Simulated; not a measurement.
# The cost of calculations on C3H2F4

C3H2F4 (SMILES FCC(F)=C(F)F) has 9 atoms, and is taken here as neutral and with spin multiplicity 3, which need not be its ground state. A run at the CCSD(T)/def2-SVP level (108 basis functions) took 6.5 min, on 1 thread of an Arm Neoverse V2.

Neighbour distances: C–F 1.31 to 1.37 Å, C–C 1.32 to 1.49 Å, C–H 1.10 Å. Single points, run with an electronic-structure code. Settings: unrestricted. Each run used 1 thread of an Arm Neoverse V2.

| Method | Basis | Energy (hartree) | Correlation energy (hartree) | Wall time | Notes |
| --- | --- | --- | --- | --- | --- |
| BLYP | def2-SVP (108 functions) | −514.18815 | – | 13 s |  |
| PBE | def2-SVP (108 functions) | −513.75407 | – | 13 s |  |
| r²SCAN | def2-SVP (108 functions) | −514.03774 | – | 33 s |  |
| HF | def2-SVP (108 functions) | −511.90396 | – | 6.6 s |  |
| B3LYP | 6-31G* (109 functions) | −514.64286 | – | 19 s |  |
| PBE0 | def2-SVP (108 functions) | −513.76019 | – | 19 s |  |
| MP2 | def2-SVP (108 functions) | −512.97845 | −1.07448 | 7.5 s | 7 frozen orbitals |
| CCSD(T) | def2-SVP (108 functions) | −513.04250 | −1.13853 | 6.5 min | 7 frozen orbitals |

No ratio to PBE/def2-SVP is drawn for the higher levels, because of different settings or searches for a lower state. MP2/def2-SVP gives 94 % of the correlation energy of CCSD(T)/def2-SVP.

The CCSD(T)/def2-SVP run was launched with `dft run run.yaml --threads 1 --pin off --max-ram 2610MiB --events-out events.jsonl --progress --plain --runs-dir runs`.

Each time is the wall time of a single run on a shared host, where other jobs can slow it. The program was a development build of December 2026, and later builds may differ in speed. Unless noted, its times include a search for a lower state from other starts. The results hold for the settings shown, and need not be converged.
